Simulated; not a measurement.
# Timings for C4H9Al: r²SCAN, CCSD(T) and more

C4H9Al (SMILES CC(C)=[CH][AlH2]) has 14 atoms, and is taken here as neutral and with spin multiplicity 1. A run at the CCSD(T)/def2-SVP level (119 basis functions) took 7.5 s, on 2 threads of an Intel Xeon Platinum 8488C (Sapphire Rapids).

Neighbour distances: Al–C 1.94 Å, C–C 1.36 to 1.50 Å, Al–H 1.59 Å, C–H 1.10 Å. Single points, run with an electronic-structure code. Hardware for each run: 2 threads of an Intel Xeon Platinum 8488C (Sapphire Rapids).

| Method | Basis | Energy (hartree) | Correlation energy (hartree) | Wall time | Notes |
| --- | --- | --- | --- | --- | --- |
| MP2 | def2-TZVPP (292 functions) | −399.42605 | −0.75914 | 6.9 s | 9 frozen orbitals |
| CCSD(T) | def2-SVP (119 functions) | −399.12189 | −0.70877 | 7.5 s | 9 frozen orbitals |

No ratio is drawn from the two times, since the runs differ in settings.

Another geometry was used too. Neighbour distances: Al–C 1.97 Å, C–C 1.34 to 1.50 Å, Al–H 1.55 to 1.56 Å, C–H 1.09 to 1.10 Å. Single point, run with an electronic-structure code. Settings: def2-SVP (119 functions); no search from other starts. r²SCAN-D4 took 1.3 s on 2 threads of an Intel Xeon Platinum 8488C (Sapphire Rapids). Result: energy −399.91412 hartree.

The CCSD(T)/def2-SVP run was launched with `dft run input.yaml --threads 2 --pin off --max-ram 4350MiB --events-out events.jsonl --progress --plain --runs-dir runs`.

Each time is the wall time of a single run on a host shared with other jobs, which makes it rough. The times of the program are those of a development build of December 2026. Unless noted, its times include a search for a lower state from other starts. Results belong to these settings; their convergence is not shown here.
